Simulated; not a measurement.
# What r²SCAN and HSE06 cost for NaIn31O48

The system is a supercell of composition NaIn31O48 with a charge of −1 per cell. A run at the HSE06 level (80 atoms, 1×1×1 shifted k mesh) needed 1.8 min, on one NVIDIA GB200 GPU and 8 threads of an Arm Neoverse V2. Every run below took under five minutes.

Cell: 80 atoms, edges of 10.161 Å, angles of 90°, 13.12 Å³ per atom. Single points with forces, populations and analysis of states, run with an electronic-structure code. Settings: a 1×1×1 shifted k mesh; spin-polarised; symmetry off. Each one ran with one NVIDIA GB200 GPU and 8 threads of an Arm Neoverse V2.
- r²SCAN (plane waves to 500 eV with PAW): 6.8 s; gap 0.04 eV, largest force 0.083 eV/Å, net moment 1.00 μB
- HSE06 (plane waves to 420 eV with PAW): 1.8 min; gap 0.26 eV, largest force 1.006 eV/Å, net moment 1.00 μB

No ratio is drawn from the two times, since the runs differ in settings.

Starting cell: 80 atoms, edges of 10.161 Å, angles of 90°, 13.12 Å³ per atom. Its atoms' positions may differ from those above. Relaxation of the atoms, run with an electronic-structure code. Further output: populations and analysis of states. Settings: plane waves to 420 eV with PAW; a 1×1×1 shifted k mesh; spin-polarised; symmetry off. HSE06 took 4.0 min on one NVIDIA GB200 GPU and 8 threads of an Arm Neoverse V2. Result: gap 1.59 eV, net moment 1.00 μB.

At one k point in this cell, the results of HSE06 may be off.

The HSE06 (single point) run was launched with `dft run in.yaml --threads 8 --pin off --max-ram 118750MiB --runs-dir r --events-out ev --progress --plain --backend cuda --devices 0, --max-vram 170GiB`.

Times are wall-clock times, each measured once on a shared host, where other jobs can slow it. Other jobs may have used the GPU too. The program was a development build of December 2026, and later builds may differ in speed. With spin, its times can include a search for a lower state. Gaps lie between the cell's highest filled and lowest empty level on the k mesh. The results hold for the settings shown, and need not be converged.
